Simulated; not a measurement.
# Timings for C4H10O2: r²SCAN and PBE0

C4H10O2 (SMILES CCC(C)(O)O) has 16 atoms, and is taken here as neutral and with spin multiplicity 3, which need not be its ground state. A run at the PBE0/def2-SVPD level (206 basis functions) needed 37 s, on 2 threads of an Arm Neoverse V2.

Neighbour distances: C–O 1.42 Å, C–C 1.53 to 1.54 Å, O–H 0.98 Å, C–H 1.11 Å. Single point, computed with an electronic-structure code. Settings: def2-SVPD (206 functions); unrestricted. PBE0 took 37 s on 2 threads of an Arm Neoverse V2. Result: energy −308.08934 hartree.

Another geometry was used too. Neighbour distances: C–O 1.41 Å, C–C 1.53 to 1.54 Å, O–H 0.96 Å, C–H 1.09 Å. Single point, computed with an electronic-structure code. Settings: def2-SVP (134 functions); unrestricted; no search from other starts. r²SCAN-D4 took 7.2 s on 2 threads of an Arm Neoverse V2. Result: energy −308.22768 hartree.

The PBE0/def2-SVPD run was launched with `dft run input.yaml --threads 2 --pin off --max-ram 4350MiB --events-out events.jsonl --progress --plain --runs-dir runs`.

Times are wall-clock times, each measured once on a shared host, where other jobs can slow it. The times of the program are those of a development build of December 2026. Unless noted, its times include a search for a lower state from other starts. The results hold for the settings shown, and need not be converged.
